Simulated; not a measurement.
How long does r²SCAN take for ReSe3?

The system is a crystal of composition ReSe3. A run at the r²SCAN level (8 atoms, 6×6×6 k mesh) finished in 20 s, on 1 thread of an Intel Xeon 6975P-C (Granite Rapids). Every run below took under a minute.

Cell: 8 atoms, space group P6_3/mcm, edges of 5.849, 5.849 and 6.067 Å, angles of 90°, 90° and 120°, 22.47 Å³ per atom. Single points with forces and stress, run with an electronic-structure code. Settings: no spin polarisation. Each one ran with 1 thread of an Intel Xeon 6975P-C (Granite Rapids).

Method  Basis        k mesh  Gap (eV)  Pressure (GPa)  Largest force (eV/Å)  Wall time
PBE     PAW, 420 eV  6×6×4   none      0.1             0.005                 7.8 s
r²SCAN  PAW, 500 eV  6×6×6   none      −1.8            0.313                 20 s

No ratio is drawn from the two times, since the runs differ in settings.

The r²SCAN run was launched with:
    dft run input.yaml --threads 1 --pin off --max-ram 2560MiB --backend cpu --events-out ev --progress --plain --runs-dir out

Each time is the wall time of a single run on a shared host, where other jobs can slow it. The program was a development build of December 2026, and later builds may differ in speed. Results belong to these settings; their convergence is not shown here.
